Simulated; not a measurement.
# The cost of calculations on PbF2

The system is a sheet of composition PbF2. A run at the HSE06 level (3 atoms, 4×4×1 k mesh) took 11 min, on 1 thread of an Arm Neoverse V1.

Cell: 3 atoms, edges of 4.385, 4.385 and 26.770 Å, angles of 90°. Single points with forces, stress, bands on a path, DOS, populations and fields on a grid, computed with an electronic-structure code. Settings: plane waves to 420 eV with PAW; no spin polarisation. Each run used 1 thread of an Arm Neoverse V1.

| Method | k mesh | Gap (eV) | Largest force (eV/Å) | Wall time | Notes |
| --- | --- | --- | --- | --- | --- |
| PBE | 6×6×1 | 3.14 | 0.001 | 64 s | also Bader charges |
| HSE06 | 4×4×1 | 4.07 | 0.273 | 11 min |  |

No ratio is drawn from the two times, since the runs differ in settings.

The HSE06 run was launched with `dft run input.yaml --threads 1 --pin off --max-ram 2048MiB --backend cpu --events-out ev --progress --plain --runs-dir out`.

Times are wall-clock times, each measured once on a shared host, where other jobs can slow it. The times of the program are those of a development build of December 2026. Gaps are read on the k mesh, which can miss the band edges. Results belong to these settings; their convergence is not shown here.
